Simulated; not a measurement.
GaNH3SCl: results and run times by method

GaNH3SCl has 7 atoms, and is taken here with a charge of +1 and with spin multiplicity 2. A run at the CCSD(T)/cc-pVDZ level (92 basis functions) finished in 2.3 min, on 1 thread of an Arm Neoverse V1.

Neighbour distances include: Ga–Cl 2.14 Å, Ga–S 2.19 Å, Ga–N 1.80 Å, S–H 1.34 Å. Single points, run with an electronic-structure code. Settings: cc-pVDZ (92 functions); unrestricted. Each one ran with 1 thread of an Arm Neoverse V1.

Method   Energy (hartree)  Correlation energy (hartree)  Wall time  Notes
PBE      −2838.83508       –                             31 s
SVWN5    −2833.22215       –                             18 s
r²SCAN   −2839.45544       –                             85 s
HF       −2836.26234       –                             17 s
B3LYP    −2839.62765       –                             44 s
PBE0     −2838.94233       –                             28 s
ωB97M-V  −2839.36540       –                             5.1 min
B2PLYP   −2838.79287       –                             39 s       20 frozen orbitals
MP2      −2836.73639       −0.47405                      24 s       20 frozen orbitals
RPA@PBE  −2837.05171       −0.87257                      55 s       20 frozen orbitals
CCSD(T)  −2836.80382       −0.54148                      2.3 min    20 frozen orbitals

No ratio to PBE is drawn for the higher levels, because of different settings or searches for a lower state. MP2 gives 88 % of the correlation energy of CCSD(T).

The CCSD(T) run was launched with:
    dft run input.yaml --threads 1 --pin off --max-ram 2610MiB --events-out events.jsonl --progress --plain --runs-dir runs

Times are wall-clock times, each measured once on a shared host, where other jobs can slow it. The program was a development build of December 2026, and later builds may differ in speed. Unless noted, its times include a search for a lower state from other starts. The results hold for the settings shown, and need not be converged.
